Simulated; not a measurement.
# GaGeH3F2 at 2 levels of theory: results, times and hardware

GaGeH3F2 (SMILES [F][GaH-]([F])[GeH2+]) has 7 atoms, and is taken here as neutral and with spin multiplicity 1. A run at the r²SCAN-D4/def2-SVP level (107 basis functions) finished in 2.7 s, on 1 thread of an Intel Xeon at 2.7 GHz. Every run below took under ten seconds.

Neighbour distances: Ga–Ge 2.56 Å, Ga–F 1.74 to 1.84 Å, Ge–H 1.57 Å, Ga–H 1.51 Å. Single points, computed with an electronic-structure code. Hardware for each run: 1 thread of an Intel Xeon at 2.7 GHz.

| Method | Basis | Energy (hartree) | HOMO–LUMO gap (eV) | Wall time | Notes |
| --- | --- | --- | --- | --- | --- |
| r²SCAN-D4 | def2-SVP (107 functions) | −4202.63095 | 3.32 | 2.7 s | no search from other starts |
| HF | STO-3G (49 functions) | −4150.41514 | – | 0.77 s |  |

No cost ratio is given, since the runs differ in settings.

The r²SCAN-D4/def2-SVP run was launched with `dft run input.yaml --threads 1 --pin off --max-ram 2610MiB --events-out events.jsonl --progress --plain --runs-dir runs`.

Each time is the wall time of a single run on a shared host, where other jobs can slow it. The program was a development build of December 2026, and later builds may differ in speed. Unless noted, its times include a search for a lower state from other starts. Results belong to these settings; their convergence is not shown here.
